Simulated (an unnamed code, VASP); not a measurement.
# How long does PBE0 take for PdBr2?

The system is a crystal of composition PdBr2. A run at the PBE0 level (6 atoms, 3×4×1 k mesh) finished in 6.4 min in VASP, with 1 MPI rank on an AMD EPYC 7R13 (Zen 3).

Cell: 6 atoms, space group Pnnm, edges of 4.018, 3.522 and 11.600 Å, angles of 90°, 27.36 Å³ per atom. Single point with forces, stress and fields on a grid, computed with VASP 6.6.1. Settings: plane waves to 400 eV with PAW (Br, Pd); a 3×4×1 k mesh; no spin polarisation. PBE0 took 6.4 min with 1 MPI rank on an AMD EPYC 7R13 (Zen 3). Result: gap 2.65 eV, pressure 1.0 GPa, largest force 0.047 eV/Å.

The time of PBE0 includes a first step with PBE, which took 16 s.

Starting cell: 6 atoms, space group Pnnm, edges of 6.393, 6.588 and 4.303 Å, angles of 90°, 30.21 Å³ per atom. Relaxation of cell and atoms, computed with the unnamed code. Settings: plane waves to 420 eV with PAW; a 4×4×4 k mesh; no spin polarisation; PBE. Result: relaxed volume 31.42 Å³/atom, gap 0.78 eV.

Each step of the PBE0 run was launched with `mpirun -np 1 vasp_std > vasp.out`.

Times are wall-clock times, each measured once on a host shared with other jobs, which makes it rough. The unnamed code was a development build of December 2026. Gaps are read on the k mesh, which can miss the band edges. The results hold for the settings shown, and need not be converged.
